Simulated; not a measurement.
# CH2FSi2 at 2 levels of theory: results, times and hardware

CH2FSi2 (SMILES F[Si]1=[Si]C1) has 6 atoms, and is taken here as neutral and with spin multiplicity 2. A run at the r²SCAN-D4/def2-SVP level (74 basis functions) needed 6.3 s, on 1 thread of an Arm Neoverse V1. Every run below took under ten seconds.

Neighbour distances: Si–Si 2.36 Å, Si–F 1.68 Å, Si–C 1.91 to 1.96 Å, C–H 1.09 Å. Single points, computed with an electronic-structure code. Settings: unrestricted. Hardware for each run: 1 thread of an Arm Neoverse V1.
- r²SCAN-D4 (def2-SVP, 74 functions; no search from other starts): 6.3 s; energy −717.65744 hartree
- HF (STO-3G, 30 functions): 0.52 s; energy −707.69205 hartree

No ratio is drawn from the two times, since the runs differ in settings.

The r²SCAN-D4/def2-SVP run was launched with `dft run input.yaml --threads 1 --pin off --max-ram 2610MiB --events-out events.jsonl --progress --plain --runs-dir runs`.

Each time is the wall time of a single run on a host shared with other jobs, which makes it rough. The times of the program are those of a development build of December 2026. Unless noted, its times include a search for a lower state from other starts. Results belong to these settings; their convergence is not shown here.
